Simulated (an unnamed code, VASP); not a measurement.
# RuBr2: results and run times by method

The system is a slab of composition RuBr2. A run at the HSE06 level (3 atoms, 6×6×1 k mesh) took 29 s in the unnamed code, on one NVIDIA H100 GPU and 2 threads of an AMD EPYC 7R13 (Zen 3).

Cell: 3 atoms, edges of 3.744, 3.744 and 30.200 Å, angles of 90°, 90° and 120°. Single points with forces, stress and bands on a path, computed with the unnamed code. Settings: no spin polarisation.

| Method | Basis | k mesh | Gap (eV) | Largest force (eV/Å) | Wall time | Hardware |
| --- | --- | --- | --- | --- | --- | --- |
| PBE | PAW, 420 eV | 12×12×1 | 1.09 | 0.104 | 5.8 s | 2 threads, AMD EPYC 7R13 (Zen 3) |
| r²SCAN | PAW, 500 eV | 12×12×1 | 1.55 | 0.002 | 11 s | 2 threads, AMD EPYC 7R13 (Zen 3) |
| HSE06 | PAW, 420 eV | 6×6×1 | 2.92 | 0.110 | 29 s | 1 × NVIDIA H100 + 2 threads, AMD EPYC 7R13 (Zen 3) |
| PBE0 | PAW, 420 eV | 6×6×1 | 3.68 | 0.082 | 28 s | 1 × NVIDIA H100 + 2 threads, AMD EPYC 7R13 (Zen 3) |

No ratio to PBE is drawn for r²SCAN, HSE06 or PBE0, since the runs differ in hardware or settings.

Another structure of this composition, at the start: 3 atoms, edges of 3.778, 3.778 and 30.200 Å, angles of 90°, 90° and 120°. Relaxations of the atoms and part of the cell, computed with the unnamed code. Settings: a 12×12×1 k mesh; no spin polarisation. Each one ran with one NVIDIA H100 GPU and 2 threads of an AMD EPYC 7R13 (Zen 3).

| Method | Basis | Gap (eV) | Wall time |
| --- | --- | --- | --- |
| LDA | PAW, 420 eV | 1.05 | 8.6 s |
| r²SCAN | PAW, 500 eV | 1.56 | 11 s |

No cost ratio is given, since the runs differ in settings.

Cell: 3 atoms, edges of 3.744, 3.744 and 30.200 Å, angles of 90°, 90° and 120°. Single points with forces and stress, run with VASP 6.6.1. Settings: plane waves to 520 eV with PAW (Br, Ru_pv); no spin polarisation.

| Method | k mesh | Gap (eV) | Largest force (eV/Å) | Hardware | Notes |
| --- | --- | --- | --- | --- | --- |
| LDA | 12×12×1 | 0.95 | 0.855 | 1 MPI rank, virtual AMD Turin |  |
| r²SCAN | 12×12×1 | 1.55 | 0.018 | 1 MPI rank, virtual AMD Turin |  |
| HSE06 | 6×6×1 | 2.92 | 0.098 | 1 MPI rank, Intel Xeon | also fields on a grid |

From LDA to r²SCAN the gap goes from 0.95 to 1.55 eV.

The starting cell is the same as just above. Relaxation of the atoms and part of the cell, run with the unnamed code. Settings: plane waves to 420 eV with PAW; a 6×6×1 k mesh; no spin polarisation. HSE06 took 47 s on one NVIDIA H100 GPU and 2 threads of an AMD EPYC 7R13 (Zen 3). Result: gap 2.92 eV.

Each step of the HSE06 (VASP) run was launched with `mpirun -np 1 vasp_std > vasp.out`.

Times are wall-clock times, each measured once on a shared host, where other jobs can slow it. Other jobs may have used the GPU too. The unnamed code was a development build of December 2026, and later builds may differ in speed. Gaps lie between the cell's highest filled and lowest empty level on the k mesh. Results belong to these settings; their convergence is not shown here.
